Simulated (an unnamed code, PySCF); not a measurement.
# What CCSD(T) cost for C5H9N

C5H9N (SMILES CCC(C)C#N) has 15 atoms, and is taken here as neutral and with spin multiplicity 1. A run at the CCSD(T)/def2-TZVPP level (312 basis functions) took 15 s in the unnamed code, on one NVIDIA H100 GPU and 2 threads of an AMD EPYC 7R13 (Zen 3).

Neighbour distances: C–N 1.15 Å, C–C 1.46 to 1.53 Å, C–H 1.09 to 1.10 Å. Single points, computed with the unnamed code. Hardware for each run: one NVIDIA H100 GPU and 2 threads of an AMD EPYC 7R13 (Zen 3).

| Method | Basis | Energy (hartree) | Correlation energy (hartree) | HOMO–LUMO gap (eV) | Dipole (D) | Wall time | Notes |
| --- | --- | --- | --- | --- | --- | --- | --- |
| LDA | def2-TZVPP (312 functions) | −248.48664 | – | 7.33 | – | 25 s |  |
| revPBE-D4 | def2-TZVPP (312 functions) | −250.74796 | – | 7.43 | – | 19 s |  |
| B97M-V | def2-TZVPP (312 functions) | −250.78680 | – | 7.92 | – | 19 s |  |
| r²SCAN-D4 | def2-TZVPP (312 functions) | −250.63589 | – | 8.07 | 4.12 | 20 s | also forces |
| BHLYP-D4 | def2-TZVPP (312 functions) | −250.64299 | – | 11.61 | – | 12 s |  |
| HSE06-D4 | def2-TZVPP (312 functions) | −250.47312 | – | 8.87 | – | 14 s |  |
| PBE0-D4 | def2-TZVPP (312 functions) | −250.48882 | – | 9.65 | – | 16 s |  |
| PBE-QIDH | def2-TZVPP (312 functions) | −250.44690 | – | – | – | 14 s | 6 frozen orbitals |
| MP2 | def2-QZVPP (612 functions) | −250.23837 | −1.10202 | – | – | 15 s | 6 frozen orbitals |
| RPA@PBE | def2-TZVPP (312 functions) | −250.76420 | −1.69376 | – | – | 19 s | 6 frozen orbitals |
| CCSD(T) | def2-TZVPP (312 functions) | −250.25361 | −1.12826 | – | – | 15 s | 6 frozen orbitals |

No ratio to LDA/def2-TZVPP is drawn for the higher levels, because of different settings or a GPU on a shared host. A busy host probably lengthened these runs.

Another geometry was used too. Neighbour distances: C–N 1.14 Å, C–C 1.45 to 1.54 Å, C–H 1.09 to 1.10 Å. Single points, run with PySCF 2.14.0. Settings: 6-31G* (102 functions). Each one ran with 1 thread of an Intel Xeon at 2.7 GHz.

| Method | Energy (hartree) | Correlation energy (hartree) | HOMO–LUMO gap (eV) | Dipole (D) | Notes |
| --- | --- | --- | --- | --- | --- |
| PBE | −250.34218 | – | 7.79 | 3.77 |  |
| r²SCAN | −250.52487 | – | 8.36 | 3.91 |  |
| B3LYP | −250.68956 | – | 9.72 | 3.83 |  |
| B2PLYP | −250.38927 | – | – | – | 6 frozen orbitals |
| CCSD(T) | −249.90758 | −0.87773 | – | – | 6 frozen orbitals |

The CCSD(T)/def2-TZVPP run was launched with `dft run in.yaml --threads 2 --pin off --events-out ev --progress --plain --max-ram 32768MiB --backend cuda --devices 0, --max-vram 18GiB`.

Times are wall-clock times, each measured once on a host shared with other jobs, which makes it rough. Other jobs may have used the GPU too. The times of the unnamed code are those of a development build of December 2026. Unless noted, its times include a search for a lower state from other starts. The results hold for the settings shown, and need not be converged.
